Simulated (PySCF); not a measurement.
How long does HSE06 take for C9H6O3?

C9H6O3 (SMILES Cc1ccc2c(c1)C(=O)OC2=O) has 18 atoms, and is taken here as neutral and with spin multiplicity 1. A run at the HSE06/ma-def2-SVP level (246 basis functions) finished in 37 s in PySCF, on 1 thread of an Intel Xeon 6975P-C (Granite Rapids).

Neighbour distances: C–O 1.19 to 1.38 Å, C–C 1.39 to 1.50 Å, C–H 1.09 to 1.10 Å. NMR calculation, computed with PySCF 2.14.0 (with in-house routines). Settings: pcSseg-1 (234 functions); density fitting. PBE0 took 32 s on 1 thread of an Intel Xeon 6975P-C (Granite Rapids). Result: mean C shielding 53.0 ppm, mean H shielding 26.02 ppm, HOMO–LUMO gap 5.56 eV.

The geometry is the same as above. Single point, run with PySCF 2.14.0 (with in-house routines). Settings: ma-def2-SVP (246 functions); density fitting. HSE06 took 37 s on 1 thread of an Intel Xeon 6975P-C (Granite Rapids). Result: energy −571.28540 hartree, HOMO–LUMO gap 4.74 eV, dipole 6.75 D.

Times are wall-clock times, each measured once on a host shared with other jobs, which makes it rough. Results belong to these settings; their convergence is not shown here.
